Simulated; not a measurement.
# What r²SCAN and CCSD(T) cost for CH6AlFOSn

CH6AlFOSn has 11 atoms, and is taken here as neutral and with spin multiplicity 1. A run at the CCSD(T)/def2-SVP level (116 basis functions) needed 21 s, on 2 threads of an AMD EPYC 7R43 (Zen 3). Every run below took under a minute.

Neighbour distances include: Al–Sn 2.99 Å, Sn–O 2.25 Å, Al–F 1.68 Å, Al–O 1.82 Å. Single points, computed with an electronic-structure code. Settings: core potential. Each run used 2 threads of an AMD EPYC 7R43 (Zen 3).

| Method | Basis | Energy (hartree) | Correlation energy (hartree) | HOMO–LUMO gap (eV) | Dipole (D) | Wall time | Notes |
| --- | --- | --- | --- | --- | --- | --- | --- |
| PBE0 | def2-SVPD (170 functions) | −673.09372 | – | 5.04 | 3.44 | 8.4 s | also forces |
| MP2 | def2-TZVPP (269 functions) | −672.26939 | −1.08275 | – | – | 9.9 s | 12 frozen orbitals |
| CCSD(T) | def2-SVP (116 functions) | −671.58509 | −0.75928 | – | – | 21 s | 12 frozen orbitals |

No ratio to PBE0/def2-SVPD is drawn for MP2/def2-TZVPP or CCSD(T)/def2-SVP, since the runs differ in settings.

Another geometry was used too. Neighbour distances include: Al–Sn 3.10 Å, Sn–O 2.36 Å, Al–F 1.66 Å, Al–O 1.76 Å. Single point, run with an electronic-structure code. Settings: def2-SVP (116 functions); no search from other starts; core potential. r²SCAN-D4 took 2.9 s on 2 threads of an AMD EPYC 7R43 (Zen 3). Result: energy −673.35210 hartree, HOMO–LUMO gap 3.53 eV.

The CCSD(T)/def2-SVP run was launched with `dft run input.yaml --threads 2 --pin off --max-ram 4350MiB --events-out events.jsonl --progress --plain --runs-dir runs`.

Each time is the wall time of a single run on a host shared with other jobs, which makes it rough. The times of the program are those of a development build of December 2026. Unless noted, its times include a search for a lower state from other starts. Results belong to these settings; their convergence is not shown here.
